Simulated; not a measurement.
# The cost of calculations on Cd16Te15Se

The system is a periodic cell of composition Cd16Te15Se. A run at the HSE06 level (64 atoms, 1×1×1 k mesh) took 60 s, on one NVIDIA GB200 GPU and 8 threads of an Arm Neoverse V2.

Cell: 64 atoms, edges of 12.927 Å, angles of 90°, 33.76 Å³ per atom. Single point with forces, populations and analysis of states, computed with an electronic-structure code. Settings: plane waves to 420 eV with PAW; a 1×1×1 k mesh; no spin polarisation. HSE06 took 60 s on one NVIDIA GB200 GPU and 8 threads of an Arm Neoverse V2. Result: gap 1.58 eV, largest force 0.047 eV/Å.

Starting cell: 64 atoms, edges of 12.929 Å, angles of 90°, 33.77 Å³ per atom. Relaxation of the atoms and part of the cell, run with an electronic-structure code. Further output: populations. Settings: plane waves to 420 eV with PAW; a 1×1×1 shifted k mesh; no spin polarisation; symmetry off. PBEsol took 7.2 s on one NVIDIA GB200 GPU and 8 threads of an Arm Neoverse V2. Result: relaxed volume 33.76 Å³/atom, gap 1.63 eV.

The HSE06 run was launched with `dft run in.yaml --threads 8 --pin off --max-ram 118750MiB --runs-dir r --events-out ev --progress --plain --backend cuda --devices 0, --max-vram 170GiB`.

Times are wall-clock times, each measured once on a shared host, where other jobs can slow it. Other jobs may have used the GPU too. The program was a development build of December 2026, and later builds may differ in speed. Gaps are read on the k mesh, which can miss the band edges. Results belong to these settings; their convergence is not shown here.
